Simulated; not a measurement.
# CoSn23O48 at 2 levels of theory: results, times and hardware

The system is a supercell of composition CoSn23O48 with a charge of −1 per cell. A run at the HSE06 level (72 atoms, 1×1×1 shifted k mesh) took 21 s, on one NVIDIA GB200 GPU and 8 threads of an Arm Neoverse V2.

Cell: 72 atoms, edges of 9.538, 9.538 and 9.636 Å, angles of 90°, 12.18 Å³ per atom. Single point with forces, populations and analysis of states, run with an electronic-structure code. Settings: plane waves to 420 eV with PAW; a 1×1×1 shifted k mesh; no spin polarisation; symmetry off. HSE06 took 21 s on one NVIDIA GB200 GPU and 8 threads of an Arm Neoverse V2. Result: gap 3.64 eV, largest force 0.464 eV/Å.

Starting cell: 72 atoms, edges of 9.538, 9.538 and 9.636 Å, angles of 90°, 12.18 Å³ per atom. Its atoms' positions may differ from those above. Relaxation of the atoms, run with an electronic-structure code. Further output: populations. Settings: plane waves to 420 eV with PAW; a 1×1×1 shifted k mesh; spin-polarised; symmetry off. PBEsol took 11 s on one NVIDIA GB300 GPU and 8 threads of an Arm Neoverse V2. Result: gap 0.39 eV, net moment 4.00 μB.

The HSE06 run was launched with `dft run in.yaml --threads 8 --pin off --max-ram 118750MiB --runs-dir r --events-out ev --progress --plain --backend cuda --devices 0, --max-vram 170GiB`.

Each time is the wall time of a single run on a host shared with other jobs, which makes it rough. Other jobs may have used the GPU too. The program was a development build of December 2026, and later builds may differ in speed. With spin, its times can include a search for a lower state. Gaps lie between the cell's highest filled and lowest empty level on the k mesh. Results belong to these settings; their convergence is not shown here.
